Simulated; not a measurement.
# C3H7AlOSi: results and run times by method

C3H7AlOSi (SMILES C#C[SiH](O)[AlH][CH3]) has 13 atoms, and is taken here as neutral and with spin multiplicity 1. A run at the CCSD(T)/def2-TZVPP level (306 basis functions) took 16 min, on 4 threads of an Arm Neoverse V2.

Neighbour distances include: Al–Si 2.47 Å, Si–O 1.66 Å, Si–C 1.84 Å, Al–C 1.95 Å. Single points, run with an electronic-structure code. Hardware for each run: 4 threads of an Arm Neoverse V2.

| Method | Basis | Energy (hartree) | Correlation energy (hartree) | HOMO–LUMO gap (eV) | Dipole (D) | Wall time | Notes |
| --- | --- | --- | --- | --- | --- | --- | --- |
| PBE-D4 | def2-TZVPP (306 functions) | −725.23052 | – | 3.40 | 1.14 | 3.3 s | also forces |
| r²SCAN-D4 | def2-TZVPP (306 functions) | −725.59065 | – | 3.87 | 1.21 | 6.5 s | also forces |
| PBE0-D4 | def2-TZVPP (306 functions) | −725.29434 | – | 5.27 | – | 4.3 s |  |
| ωB97M-V | def2-TZVPP (306 functions) | −725.63524 | – | 8.91 | 1.20 | 16 s | also forces |
| ωB97X-V | def2-TZVPP (306 functions) | −725.60602 | – | 9.42 | – | 11 s |  |
| B2PLYP | def2-TZVPP (306 functions) | −725.36342 | – | – | – | 8.5 s | 14 frozen orbitals |
| MP2 | def2-QZVPP (578 functions) | −724.48410 | −0.97638 | – | – | 34 s | 14 frozen orbitals |
| CCSD(T) | def2-TZVPP (306 functions) | −724.48346 | −1.00047 | – | – | 16 min | 14 frozen orbitals |

On like hardware and at like settings, r²SCAN-D4/def2-TZVPP took about 2.0 times as long as PBE-D4/def2-TZVPP, and ωB97M-V/def2-TZVPP about 4.7 times. No ratio to PBE-D4/def2-TZVPP is drawn for the other higher levels, since the runs differ in settings.

The CCSD(T)/def2-TZVPP run was launched with `dft run in.yaml --threads 4 --pin off --events-out ev --progress --plain --max-ram 10444MiB`.

Each time is the wall time of a single run on a host shared with other jobs, which makes it rough. The program was a development build of December 2026, and later builds may differ in speed. Unless noted, its times include a search for a lower state from other starts. The results hold for the settings shown, and need not be converged.
